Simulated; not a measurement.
# Timings for C5H5FO2S: HF and r²SCAN

C5H5FO2S (SMILES CSC1=COC(=O)C1F) has 14 atoms, and is taken here as neutral and with spin multiplicity 1. A run at the r²SCAN-D4/def2-SVP level (155 basis functions) took 2.5 s, on 4 threads of an Arm Neoverse V1. Every run below took under ten seconds.

Neighbour distances include: C–S 1.74 to 1.82 Å, C–F 1.37 Å, C–O 1.19 to 1.38 Å, C–C 1.34 to 1.55 Å. Single points, run with an electronic-structure code. Hardware for each run: 4 threads of an Arm Neoverse V1.

| Method | Basis | Energy (hartree) | Wall time | Notes |
| --- | --- | --- | --- | --- |
| r²SCAN-D4 | def2-SVP (155 functions) | −841.28097 | 2.5 s | no search from other starts |
| HF | STO-3G (54 functions) | −828.80928 | 0.28 s |  |

No ratio is drawn from the two times, since the runs differ in settings.

The r²SCAN-D4/def2-SVP run was launched with `dft run input.yaml --threads 4 --pin off --max-ram 7830MiB --events-out events.jsonl --progress --plain --runs-dir runs`.

Times are wall-clock times, each measured once on a shared host, where other jobs can slow it. The times of the program are those of a development build of December 2026. Unless noted, its times include a search for a lower state from other starts. The results hold for the settings shown, and need not be converged.
